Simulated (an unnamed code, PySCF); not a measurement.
# Timings for C5H5Al: CCSD(T) and more

C5H5Al (SMILES C#[C][Al]([CH3])[C]#C) has 11 atoms, and is taken here as neutral and with spin multiplicity 1. A run at the CCSD(T)/def2-TZVPP level (267 basis functions) needed 2.8 min in the unnamed code, on 4 threads of an Arm Neoverse V1.

Neighbour distances: Al–C 1.91 to 1.94 Å, C–C 1.21 Å, C–H 1.07 to 1.09 Å. Single points, computed with the unnamed code. Hardware for each run: 4 threads of an Arm Neoverse V1.

| Method | Basis | Energy (hartree) | Correlation energy (hartree) | HOMO–LUMO gap (eV) | Dipole (D) | Wall time | Notes |
| --- | --- | --- | --- | --- | --- | --- | --- |
| BLYP-D4 | def2-TZVPP (267 functions) | −435.89924 | – | 4.39 | – | 2.2 s |  |
| revPBE-D4 | def2-TZVPP (267 functions) | −435.86483 | – | 4.49 | – | 2.0 s |  |
| B97M-V | def2-TZVPP (267 functions) | −435.90272 | – | 4.83 | – | 9.0 s |  |
| r²SCAN-D4 | def2-TZVPP (267 functions) | −435.80426 | – | 4.92 | 0.20 | 5.0 s | also forces |
| CAM-B3LYP-D4 | def2-TZVPP (267 functions) | −435.85076 | – | 8.76 | – | 3.6 s |  |
| HSE06-D4 | def2-TZVPP (267 functions) | −435.57527 | – | 5.67 | – | 3.4 s |  |
| PBE0-D4 | def2-TZVPP (267 functions) | −435.59302 | – | 6.44 | – | 3.1 s |  |
| B2PLYP | def2-TZVPP (267 functions) | −435.66895 | – | – | – | 6.0 s | 10 frozen orbitals |
| MP2 | def2-QZVPP (505 functions) | −435.07891 | −0.89525 | – | – | 23 s | 10 frozen orbitals |
| RPA@PBE | def2-TZVPP (267 functions) | −435.48975 | −1.37459 | – | – | 5.5 s | 10 frozen orbitals |
| CCSD(T) | def2-TZVPP (267 functions) | −435.08776 | −0.91889 | – | – | 2.8 min | 10 frozen orbitals |

At the same numerical settings on the same kind of machine, B2PLYP/def2-TZVPP took about 2.8 times as long as BLYP-D4/def2-TZVPP, RPA@PBE/def2-TZVPP about 2.6 times and CCSD(T)/def2-TZVPP about 78 times. No ratio to BLYP-D4/def2-TZVPP is drawn for r²SCAN-D4/def2-TZVPP or MP2/def2-QZVPP, since the runs differ in settings.

Another geometry was used too. Neighbour distances: Al–C 1.91 to 1.94 Å, C–C 1.22 Å, C–H 1.08 to 1.10 Å. NMR calculations, computed with PySCF 2.14.0 (with in-house routines). Settings: pcSseg-2 (293 functions); density fitting. Each one ran with 1 thread of an Arm Neoverse V1.

| Method | Mean C shielding (ppm) | Mean H shielding (ppm) | HOMO–LUMO gap (eV) |
| --- | --- | --- | --- |
| PBE | 100.2 | 30.54 | 4.37 |
| B3LYP | 99.7 | 30.74 | 5.89 |

The CCSD(T)/def2-TZVPP run was launched with `dft run in.yaml --threads 4 --pin off --events-out ev --progress --plain --max-ram 10444MiB`.

Times are wall-clock times, each measured once on a shared host, where other jobs can slow it. The unnamed code was a development build of December 2026, and later builds may differ in speed. Unless noted, its times include a search for a lower state from other starts. Results belong to these settings; their convergence is not shown here.
